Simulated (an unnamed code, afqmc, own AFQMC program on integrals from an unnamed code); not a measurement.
How long does CCSD(T) take for CH3Cl2SeZr?

CH3Cl2SeZr has 8 atoms, and is taken here as neutral and with spin multiplicity 2. A run at the CCSD(T)/def2-QZVPP level (457 basis functions) took 83 s in the unnamed code, on one NVIDIA H100 GPU and 2 threads of an AMD EPYC 7R13 (Zen 3).

Neighbour distances: Zr–Se 2.54 Å, Zr–Cl 2.34 to 2.35 Å, C–Se 1.97 Å, C–H 1.10 Å. Single points, run with the unnamed code. Settings: unrestricted; core potential.

Method   Basis                       Energy (hartree)  Correlation energy (hartree)  Wall time  Hardware                                            Notes
PBE      def2-TZVP (211 functions)   −3408.36155       –                             4.1 s      1 × NVIDIA H100 + 1 thread, AMD EPYC 7R13 (Zen 3)
r²SCAN   def2-TZVP (211 functions)   −3409.07377       –                             4.7 s      1 × NVIDIA H100 + 1 thread, AMD EPYC 7R13 (Zen 3)
B3LYP    def2-TZVP (211 functions)   −3409.22485       –                             3.9 s      1 × NVIDIA H100 + 1 thread, AMD EPYC 7R13 (Zen 3)
PBE0     def2-TZVP (211 functions)   −3408.49394       –                             4.3 s      1 × NVIDIA H100 + 1 thread, AMD EPYC 7R13 (Zen 3)
ωB97M-V  def2-TZVP (211 functions)   −3408.85025       –                             12 s       1 × NVIDIA H100 + 1 thread, AMD EPYC 7R13 (Zen 3)
B2PLYP   def2-TZVP (211 functions)   −3408.26546       –                             5.5 s      1 × NVIDIA H100 + 1 thread, AMD EPYC 7R13 (Zen 3)   29 frozen orbitals
CCSD(T)  def2-TZVPP (261 functions)  −3406.13508       −0.89410                      17 s       1 × NVIDIA H100 + 2 threads, AMD EPYC 7R13 (Zen 3)  29 frozen orbitals
CCSD(T)  def2-QZVPP (457 functions)  −3406.28043       −0.96191                      83 s       1 × NVIDIA H100 + 2 threads, AMD EPYC 7R13 (Zen 3)  29 frozen orbitals

No ratio to PBE/def2-TZVP is drawn for the higher levels, because of different hardware or settings or searches for a lower state.

The geometry is the same as above. Single point, run with afqmc (an in-house AFQMC program). Settings: def2-SVP (128 functions); unrestricted; 31 correlated electrons; integrals made beforehand; AFQMC/CISD (phaseless, with the CISD trial state; statistical error 0.36 millihartree). Result: energy −3405.24868 hartree.

The CCSD(T)/def2-QZVPP run was launched with:
    dft run in.yaml --threads 2 --pin off --events-out ev --progress --plain --max-ram 34560MiB --backend cuda --devices 0, --max-vram 37GiB

Times are wall-clock times, each measured once on a shared host, where other jobs can slow it. Other jobs may have used the GPU too. The unnamed code was a development build of December 2026, and later builds may differ in speed. Unless noted, its times include a search for a lower state from other starts. The results hold for the settings shown, and need not be converged.
